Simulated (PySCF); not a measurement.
# GdS4 at 4 levels of theory: results, times and hardware

GdS4 has 5 atoms, and is taken here with a charge of −1 and with spin multiplicity 1. A run at the CAM-B3LYP level (105 basis functions) finished in 6.3 s in PySCF, on 2 threads of an Intel Xeon 6975P-C (Granite Rapids), building on an earlier run. Every run below took under ten seconds.

Neighbour distances: Gd–S 2.64 Å, S–S 2.21 Å. Single points with forces, computed with PySCF 2.14.0. Settings: Gd lcecp-1-SVP with ECP53, S def2-SVP (105 functions); density fitting; 7 f electrons in the core, outside the multiplicity; started from an earlier run. Hardware for each run: 2 threads of an Intel Xeon 6975P-C (Granite Rapids).

| Method | Energy (hartree) | HOMO–LUMO gap (eV) | Wall time |
| --- | --- | --- | --- |
| BP86 | −1628.64894 | 1.68 | 5.0 s |
| M06-L | −1628.42957 | 2.64 | 6.6 s |
| TPSS | −1628.52289 | 2.00 | 6.0 s |
| CAM-B3LYP | −1628.40644 | 5.30 | 6.3 s |

No ratio to BP86 is drawn for M06-L, TPSS or CAM-B3LYP, because of a start from an earlier run.

The CAM-B3LYP run was launched with `OMP_NUM_THREADS=2 python run.py`.

Times are wall-clock times, each measured once on a shared host, where other jobs can slow it. Results belong to these settings; their convergence is not shown here.
